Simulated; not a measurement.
The cost of calculations on Fe2Al

The system is a crystal of composition Fe2Al. A relaxation of cell and atoms at the r²SCAN level (3 atoms, 12×12×18 k mesh) finished in 3.2 min, on 1 thread of a virtual AMD Turin (Zen 5). Every run below took under five minutes.

Starting cell: 3 atoms, space group P6/mmm, edges of 4.135, 4.135 and 2.552 Å, angles of 90°, 90° and 120°, 12.60 Å³ per atom. Relaxations of cell and atoms, run with an electronic-structure code. Further output: populations. Settings: a 12×12×18 k mesh; spin-polarised.

Method  Basis        Relaxed volume (Å³/atom)  Gap (eV)  Net moment (μB)  Wall time  Hardware                                               Notes
PBE     PAW, 420 eV  12.61                     none      4.48             65 s       1 thread, Intel Xeon Platinum 8488C (Sapphire Rapids)  also fields on a grid
r²SCAN  PAW, 500 eV  12.69                     none      5.09             3.2 min    1 thread, virtual AMD Turin (Zen 5)

No ratio is drawn from the two times, since the runs differ in hardware and settings.

The r²SCAN run was launched with:
    dft run input.yaml --threads 1 --pin off --max-ram 3072MiB --backend cpu --events-out ev --progress --plain --runs-dir out

Times are wall-clock times, each measured once on a shared host, where other jobs can slow it. The program was a development build of December 2026, and later builds may differ in speed. With spin, its times can include a search for a lower state. Some runs may not have reached the lowest state. The results hold for the settings shown, and need not be converged.
